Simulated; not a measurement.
# C6H12Si: results and run times by method

C6H12Si (SMILES CC1=CC[SiH](C)C1) has 19 atoms, and is taken here as neutral and with spin multiplicity 1. A run at the CCSD(T)/def2-SVP level (162 basis functions) needed 48 s, on 4 threads of an Arm Neoverse V1. Every run below took under a minute.

Neighbour distances: Si–C 1.88 to 1.90 Å, C–C 1.35 to 1.52 Å, Si–H 1.50 Å, C–H 1.10 to 1.11 Å. Single points, computed with an electronic-structure code. Each one ran with 4 threads of an Arm Neoverse V1.
- MP2 (def2-TZVPP, 396 functions; 11 frozen orbitals): 13 s; energy −524.36795 hartree, correlation energy −1.13808 hartree
- CCSD(T) (def2-SVP, 162 functions; 11 frozen orbitals): 48 s; energy −523.92260 hartree, correlation energy −1.04921 hartree

No ratio is drawn from the two times, since the runs differ in settings.

Another geometry was used too. Neighbour distances: Si–C 1.90 to 1.91 Å, C–C 1.32 to 1.51 Å, Si–H 1.47 Å, C–H 1.08 to 1.09 Å. Single point, computed with an electronic-structure code. Settings: def2-SVP (162 functions); no search from other starts. r²SCAN-D4 took 2.7 s on 4 threads of an Arm Neoverse V1. Result: energy −524.92425 hartree.

The CCSD(T)/def2-SVP run was launched with `dft run input.yaml --threads 4 --pin off --max-ram 7830MiB --events-out events.jsonl --progress --plain --runs-dir runs`.

Times are wall-clock times, each measured once on a shared host, where other jobs can slow it. The program was a development build of December 2026, and later builds may differ in speed. Unless noted, its times include a search for a lower state from other starts. The results hold for the settings shown, and need not be converged.
